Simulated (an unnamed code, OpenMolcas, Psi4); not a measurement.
# What PBE and CCSD(T) cost for TiHOCl3

TiHOCl3 (SMILES [OH][Ti]([Cl])([Cl])[Cl]) has 6 atoms, and is taken here as neutral and with spin multiplicity 3, which need not be its ground state. A run at the CCSD(T)/def2-SVP level (104 basis functions) finished in 5.1 min in the unnamed code, on 1 thread of an Intel Xeon 6975P-C (Granite Rapids). Every run below took under ten minutes.

Neighbour distances: Ti–Cl 2.18 Å, Ti–O 1.74 Å, O–H 0.96 Å. Single points, computed with the unnamed code. Settings: def2-SVP (104 functions); unrestricted. Hardware for each run: 1 thread of an Intel Xeon 6975P-C (Granite Rapids).

| Method | Energy (hartree) | Correlation energy (hartree) | Wall time | Notes |
| --- | --- | --- | --- | --- |
| PBE | −2304.55799 | – | 71 s |  |
| SVWN5 | −2298.41717 | – | 37 s |  |
| r²SCAN | −2305.27838 | – | 4.2 min |  |
| HF | −2301.87619 | – | 88 s |  |
| B3LYP | −2305.46765 | – | 62 s |  |
| PBE0 | −2304.67375 | – | 65 s |  |
| ωB97X | −2305.36480 | – | 3.3 min |  |
| MP2 | −2302.69147 | −0.81528 | 84 s | 21 frozen orbitals |
| CCSD(T) | −2302.77815 | −0.90196 | 5.1 min | 21 frozen orbitals |

No ratio to PBE is drawn for the higher levels, because of different settings or searches for a lower state. MP2 gives 90 % of the correlation energy of CCSD(T). The T1 diagnostic reaches 0.057, so coupled cluster is less dependable here than usual.

The geometry is the same as above. Single points, run with Psi4 1.11. Settings: unrestricted.

| Method | Basis | Energy (hartree) | Correlation energy (hartree) | Dipole (D) | Notes |
| --- | --- | --- | --- | --- | --- |
| PBE | def2-SVP (104 functions) | −2304.55800 | – | 2.14 | also forces |
| r²SCAN | def2-SVP (104 functions) | −2305.27836 | – | 2.18 |  |
| B3LYP | 6-31G* (113 functions) | −2305.95319 | – | 2.10 | Cartesian functions; also forces |
| B2PLYP | def2-SVP (104 functions) | −2304.68754 | – | – | 21 frozen orbitals; density fitting for correlation |
| MP2 | def2-SVP (104 functions) | −2302.68998 | −0.81485 | – | 21 frozen orbitals |
| MP3 | def2-SVP (104 functions) | −2302.72815 | −0.85302 | – | 21 frozen orbitals |

No ratio to PBE/def2-SVP is drawn for the higher levels, since the runs differ in hardware or settings.

The geometry is the same as above. Single points, computed with OpenMolcas 26.06. Settings: def2-SVP (104 functions); unrestricted. Each run used 1 thread of an Arm Neoverse V2.

| Method | Energy (hartree) | Dipole (D) |
| --- | --- | --- |
| PBE | −2304.55799 | 2.14 |
| r²SCAN | −2305.27833 | 2.17 |
| HF | −2301.87619 | 6.72 |
| B3LYP | −2305.46765 | 1.81 |

The CCSD(T)/def2-SVP run was launched with `dft run molecule.yaml --threads 1 --pin off --max-ram 3480MiB --events-out events.jsonl --progress --plain --runs-dir runs`.

Each time is the wall time of a single run on a host shared with other jobs, which makes it rough. The times of the unnamed code are those of a development build of December 2026. Unless noted, its times include a search for a lower state from other starts. The results hold for the settings shown, and need not be converged.
